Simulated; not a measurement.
# How long does r²SCAN take for CsO4Cl?

The system is a crystal of composition CsO4Cl. A run at the r²SCAN level (6 atoms, 6×6×8 k mesh) took 1.9 min, on 1 thread of an Arm Neoverse V2. Every run below took under five minutes.

Starting cell: 6 atoms, space group P4/mmm, edges of 5.530, 5.530 and 5.001 Å, angles of 90°, 25.49 Å³ per atom. Relaxation of cell and atoms, run with an electronic-structure code. Further output: populations. Settings: plane waves to 420 eV with PAW; a 4×4×4 k mesh; spin-polarised. PBE took 76 s on 1 thread of an Arm Neoverse V2. Result: relaxed volume 30.14 Å³/atom, gap 0.08 eV, net moment 4.00 μB.

Another cell: 6 atoms, space group P4/mmm, edges of 6.093, 6.093 and 5.025 Å, angles of 90°, 31.09 Å³ per atom. Single point with forces, stress and populations, run with an electronic-structure code. Settings: plane waves to 500 eV with PAW; a 6×6×8 k mesh; spin-polarised. r²SCAN took 1.9 min on 1 thread of an Arm Neoverse V2. Result: gap 0.49 eV, pressure −1.1 GPa, largest force 1.095 eV/Å, net moment 4.00 μB.

The forces show that the atoms are well away from equilibrium.

The r²SCAN run was launched with `dft run input.yaml --threads 1 --pin off --max-ram 2560MiB --backend cpu --events-out ev --progress --plain --runs-dir out`.

Times are wall-clock times, each measured once on a shared host, where other jobs can slow it. The program was a development build of December 2026, and later builds may differ in speed. With spin, its times can include a search for a lower state. Gaps are read on the k mesh, which can miss the band edges. Some runs may not have reached the lowest state. The results hold for the settings shown, and need not be converged.
